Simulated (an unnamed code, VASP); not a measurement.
How long does HSE06 take for Pb2Se2?

The system is a slab of composition Pb2Se2. A run at the HSE06 level (4 atoms, 4×4×1 k mesh) took 31 min in VASP, with 1 MPI rank on an AMD EPYC (Zen 5).

Cell: 4 atoms, edges of 4.386, 4.384 and 29.178 Å, angles of 90°. Single points with forces and stress, run with VASP 6.6.1. Settings: no spin polarisation.

Method  Basis                   k mesh  Gap (eV)  Largest force (eV/Å)  Wall time  Hardware                      Notes
PBE     PAW (Pb_d, Se), 400 eV  6×6×1   1.78      0.203                 3.8 min    1 MPI rank, AMD EPYC (Zen 5)  also fields on a grid
r²SCAN  PAW (Pb_d, Se), 440 eV  6×6×1   2.11      0.013                 19 min     1 MPI rank, Intel Xeon
HSE06   PAW (Pb_d, Se), 400 eV  4×4×1   2.32      0.076                 31 min     1 MPI rank, AMD EPYC (Zen 5)
PBE0    PAW (Pb_d, Se), 400 eV  4×4×1   2.97      0.080                 35 min     1 MPI rank, AMD EPYC (Zen 5)

No ratio to PBE is drawn for r²SCAN, HSE06 or PBE0, since the runs differ in hardware or settings. The times of r²SCAN, HSE06 and PBE0 include a first step with PBE, which took 4.7 min, 1.9 min and 1.7 min.

The cell is the same as above. Single points with forces and stress, computed with the unnamed code. Settings: no spin polarisation.

Method  Basis        k mesh  Gap (eV)  Largest force (eV/Å)  Hardware                                        Notes
PBE     PAW, 420 eV  4×4×1   1.79      0.127                 4 threads, Arm Neoverse N1
r²SCAN  PAW, 500 eV  6×6×1   2.11      0.001                 4 threads, Intel Xeon 6975P-C (Granite Rapids)  also bands on a path
HSE06   PAW, 420 eV  4×4×1   2.32      0.079                 4 threads, Intel Xeon 6975P-C (Granite Rapids)  also bands on a path

No ratio to PBE is drawn for r²SCAN or HSE06, since the runs differ in hardware and settings. From PBE to HSE06 the gap goes from 1.79 to 2.32 eV.

Each step of the HSE06 (VASP) run was launched with:
    mpirun -np 1 vasp_std > vasp.out

Each time is the wall time of a single run on a shared host, where other jobs can slow it. Gaps lie between the cell's highest filled and lowest empty level on the k mesh. The results hold for the settings shown, and need not be converged.
